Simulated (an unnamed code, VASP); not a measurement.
# BSi3C3P: results and run times by method

The system is an interface cell of composition BSi3C3P. A run at the HSE06 level (8 atoms, 4×3×2 k mesh) finished in 32 min in VASP, with 1 MPI rank on an Intel Xeon (Emerald Rapids).

Cell: 8 atoms, edges of 3.196, 4.520 and 6.198 Å, angles of 90°. Single points with forces and stress, computed with VASP 6.6.1. Settings: plane waves to 520 eV with PAW (B, C, P, Si); no spin polarisation. Hardware for each run: 1 MPI rank on an Intel Xeon (Emerald Rapids).

| Method | k mesh | Gap (eV) | Largest force (eV/Å) | Wall time | Notes |
| --- | --- | --- | --- | --- | --- |
| PBEsol | 6×4×3 | 0.37 | 0.012 | 93 s | also fields on a grid |
| HSE06 | 4×3×2 | 1.22 | 0.147 | 32 min |  |

No cost ratio is given, since the runs differ in settings. The time of HSE06 includes a first step with PBE, which took 45 s.

The cell is the same as above. Single point with forces, populations and analysis of states, computed with the unnamed code. Settings: plane waves to 420 eV with PAW; a 4×3×2 k mesh; no spin polarisation. HSE06 result: gap 1.21 eV, largest force 0.134 eV/Å.

A busy host probably lengthened the run of HSE06.

Each step of the HSE06 (VASP) run was launched with `mpirun -np 1 vasp_std > vasp.out`.

Times are wall-clock times, each measured once on a shared host, where other jobs can slow it. The unnamed code was a development build of December 2026. Gaps lie between the cell's highest filled and lowest empty level on the k mesh. Results belong to these settings; their convergence is not shown here.
